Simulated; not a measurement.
# The cost of calculations on BeZn16Sn16P32

The system is a supercell of composition BeZn16Sn16P32 with a charge of +2 per cell. A run at the HSE06 level (65 atoms, 1×1×1 shifted k mesh) needed 26 s, on one NVIDIA GB200 GPU and 8 threads of an Arm Neoverse V2. Every run below took under a minute.

Cell: 65 atoms, edges of 11.244, 11.244 and 11.281 Å, angles of 90°, 21.94 Å³ per atom. Single point with forces, populations and analysis of states, computed with an electronic-structure code. Settings: plane waves to 420 eV with PAW; a 1×1×1 shifted k mesh; no spin polarisation; symmetry off. HSE06 took 26 s on one NVIDIA GB200 GPU and 8 threads of an Arm Neoverse V2. Result: gap 1.82 eV, largest force 0.405 eV/Å.

Starting cell: 65 atoms, edges of 11.244, 11.244 and 11.281 Å, angles of 90°, 21.94 Å³ per atom. Its atoms' positions may differ from those above. Relaxation of the atoms, run with an electronic-structure code. Further output: populations. Settings: plane waves to 420 eV with PAW; a 1×1×1 shifted k mesh; no spin polarisation; symmetry off. PBEsol took 5.9 s on one NVIDIA GB200 GPU and 8 threads of an Arm Neoverse V2. Result: gap 1.06 eV.

The HSE06 run was launched with `dft run in.yaml --threads 8 --pin off --max-ram 118750MiB --runs-dir r --events-out ev --progress --plain --backend cuda --devices 0, --max-vram 170GiB`.

Each time is the wall time of a single run on a host shared with other jobs, which makes it rough. Other jobs may have used the GPU too. The program was a development build of December 2026, and later builds may differ in speed. Gaps lie between the cell's highest filled and lowest empty level on the k mesh. Results belong to these settings; their convergence is not shown here.
